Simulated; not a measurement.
# What PBE and CCSD(T) cost for CH6NSi

CH6NSi has 9 atoms, and is taken here with a charge of +1 and with spin multiplicity 1. A run at the CCSD(T)/def2-TZVPP level (188 basis functions) finished in 14 s, on 2 threads of an AMD EPYC 9R45 (Zen 5). Every run below took under a minute.

Neighbour distances include: Si–N 1.85 Å, Si–C 1.83 Å, C–N 1.52 Å, Si–H 1.47 Å. The geometry need not be a minimum. Single points, computed with an electronic-structure code. Settings: def2-TZVPP (188 functions). Each one ran with 2 threads of an AMD EPYC 9R45 (Zen 5).
- PBE-D4: 0.85 s; energy −385.45788 hartree
- r²SCAN-D4: 1.5 s; energy −385.64703 hartree
- B3LYP-D4: 1.3 s; energy −385.76353 hartree
- PBE0-D4: 1.2 s; energy −385.49827 hartree, HOMO–LUMO gap 8.31 eV
- ωB97M-V: 3.1 s; energy −385.65906 hartree
- CCSD(T) (7 frozen orbitals): 14 s; energy −385.08807 hartree, correlation energy −0.54791 hartree

At the same numerical settings on the same kind of machine, ωB97M-V took about 2.0 times as long as r²SCAN-D4, and CCSD(T) about 9.0 times.

The CCSD(T) run was launched with `dft run in.yaml --threads 2 --pin off --events-out ev --progress --plain --max-ram 4352MiB`.

Each time is the wall time of a single run on a host shared with other jobs, which makes it rough. The program was a development build of December 2026, and later builds may differ in speed. Unless noted, its times include a search for a lower state from other starts. Results belong to these settings; their convergence is not shown here.
